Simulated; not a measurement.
# C5H8B2 at 3 levels of theory: results, times and hardware

C5H8B2 (SMILES BC1=C(B)CC=C1) has 15 atoms, and is taken here as neutral and with spin multiplicity 1. A run at the CCSD(T)/def2-SVP level (138 basis functions) needed 29 s, on 2 threads of an Intel Xeon Platinum 8259CL (Cascade Lake). Every run below took under a minute.

Neighbour distances: C–C 1.36 to 1.50 Å, B–C 1.54 to 1.55 Å, C–H 1.09 to 1.11 Å, B–H 1.20 to 1.21 Å. Single points, computed with an electronic-structure code. Each one ran with 2 threads of an Intel Xeon Platinum 8259CL (Cascade Lake).

| Method | Basis | Energy (hartree) | Correlation energy (hartree) | Wall time | Notes |
| --- | --- | --- | --- | --- | --- |
| MP2 | def2-TZVPP (329 functions) | −244.38092 | −0.99329 | 18 s | 7 frozen orbitals |
| CCSD(T) | def2-SVP (138 functions) | −244.04488 | −0.91980 | 29 s | 7 frozen orbitals |

No ratio is drawn from the two times, since the runs differ in settings.

Another geometry was used too. Neighbour distances: C–C 1.34 to 1.50 Å, B–C 1.53 to 1.54 Å, C–H 1.08 to 1.09 Å, B–H 1.17 Å. Single point, run with an electronic-structure code. Settings: def2-SVP (138 functions); no search from other starts. r²SCAN-D4 took 2.9 s on 2 threads of an Intel Xeon Platinum 8259CL (Cascade Lake). Result: energy −244.63230 hartree, HOMO–LUMO gap 2.80 eV.

The CCSD(T)/def2-SVP run was launched with `dft run input.yaml --threads 2 --pin off --max-ram 5220MiB --events-out events.jsonl --progress --plain --runs-dir runs`.

Times are wall-clock times, each measured once on a host shared with other jobs, which makes it rough. The times of the program are those of a development build of December 2026. Unless noted, its times include a search for a lower state from other starts. Results belong to these settings; their convergence is not shown here.
